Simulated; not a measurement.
# What PBE and CCSD(T) cost for C2H5Sn

C2H5Sn has 8 atoms, and is taken here with a charge of +1 and with spin multiplicity 1. A run at the CCSD(T)/def2-TZVPP level (182 basis functions) took 20 s, on 2 threads of an Intel Xeon 6975P-C (Granite Rapids).

Neighbour distances: Sn–C 2.54 to 2.59 Å, C–C 1.21 Å, Sn–H 1.69 Å, C–H 1.07 Å. Single points, run with an electronic-structure code. Settings: def2-TZVPP (182 functions); core potential. Each one ran with 2 threads of an Intel Xeon 6975P-C (Granite Rapids).
- PBE-D4: 1.1 s; energy −293.05566 hartree
- r²SCAN-D4: 1.8 s; energy −293.19793 hartree
- B3LYP-D4: 1.6 s; energy −293.25654 hartree
- PBE0-D4: 1.4 s; energy −293.07416 hartree, HOMO–LUMO gap 7.89 eV
- ωB97M-V: 4.0 s; energy −293.07642 hartree
- CCSD(T) (6 frozen orbitals): 20 s; energy −292.35444 hartree, correlation energy −0.67495 hartree

On like hardware and at like settings, r²SCAN-D4 took about 1.5 times as long as PBE-D4, ωB97M-V about 3.5 times and CCSD(T) about 17 times.

The CCSD(T) run was launched with `dft run in.yaml --threads 2 --pin off --events-out ev --progress --plain --max-ram 4352MiB`.

Each time is the wall time of a single run on a host shared with other jobs, which makes it rough. The times of the program are those of a development build of December 2026. Unless noted, its times include a search for a lower state from other starts. The results hold for the settings shown, and need not be converged.
